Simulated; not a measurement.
# AlSi2H4Cl at 2 levels of theory: results, times and hardware

AlSi2H4Cl (SMILES [SiH2]=[Si+][AlH2-][Cl]) has 8 atoms, and is taken here as neutral and with spin multiplicity 1. A run at the r²SCAN-D4/def2-SVP level (92 basis functions) needed 5.4 s, on 1 thread of an AMD EPYC (Zen 3). Every run below took under ten seconds.

Neighbour distances include: Al–Cl 2.06 Å, Si–Si 2.22 Å, Al–Si 2.49 Å, Si–H 1.47 to 1.48 Å. Single points, run with an electronic-structure code. Each one ran with 1 thread of an AMD EPYC (Zen 3).

| Method | Basis | Energy (hartree) | HOMO–LUMO gap (eV) | Wall time | Notes |
| --- | --- | --- | --- | --- | --- |
| r²SCAN-D4 | def2-SVP (92 functions) | −1283.44449 | 0.88 | 5.4 s | no search from other starts |
| HF | STO-3G (40 functions) | −1267.04255 | – | 0.79 s |  |

No ratio is drawn from the two times, since the runs differ in settings.

The r²SCAN-D4/def2-SVP run was launched with `dft run input.yaml --threads 1 --pin off --max-ram 2610MiB --events-out events.jsonl --progress --plain --runs-dir runs`.

Each time is the wall time of a single run on a host shared with other jobs, which makes it rough. The program was a development build of December 2026, and later builds may differ in speed. Unless noted, its times include a search for a lower state from other starts. The results hold for the settings shown, and need not be converged.
